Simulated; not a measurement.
# CH5GaInN at 2 levels of theory: results, times and hardware

CH5GaInN has 9 atoms, and is taken here as neutral and with spin multiplicity 1. A run at the CCSD(T)/def2-SVP level (111 basis functions) needed 11 s, on 2 threads of an Intel Xeon 6975P-C (Granite Rapids). Every run below took under a minute.

Neighbour distances include: In–Ga 3.02 Å, In–N 2.46 Å, Ga–N 2.10 Å, C–N 1.47 Å. Single points, run with an electronic-structure code. Settings: core potential. Hardware for each run: 2 threads of an Intel Xeon 6975P-C (Granite Rapids).
- MP2 (def2-TZVPP, 230 functions; 15 frozen orbitals): 7.5 s; energy −2208.60828 hartree, correlation energy −0.89259 hartree
- CCSD(T) (def2-SVP, 111 functions; 15 frozen orbitals): 11 s; energy −2208.01529 hartree, correlation energy −0.65799 hartree

No cost ratio is given, since the runs differ in settings.

The CCSD(T)/def2-SVP run was launched with `dft run input.yaml --threads 2 --pin off --max-ram 4350MiB --events-out events.jsonl --progress --plain --runs-dir runs`.

Times are wall-clock times, each measured once on a shared host, where other jobs can slow it. The program was a development build of December 2026, and later builds may differ in speed. Unless noted, its times include a search for a lower state from other starts. Results belong to these settings; their convergence is not shown here.
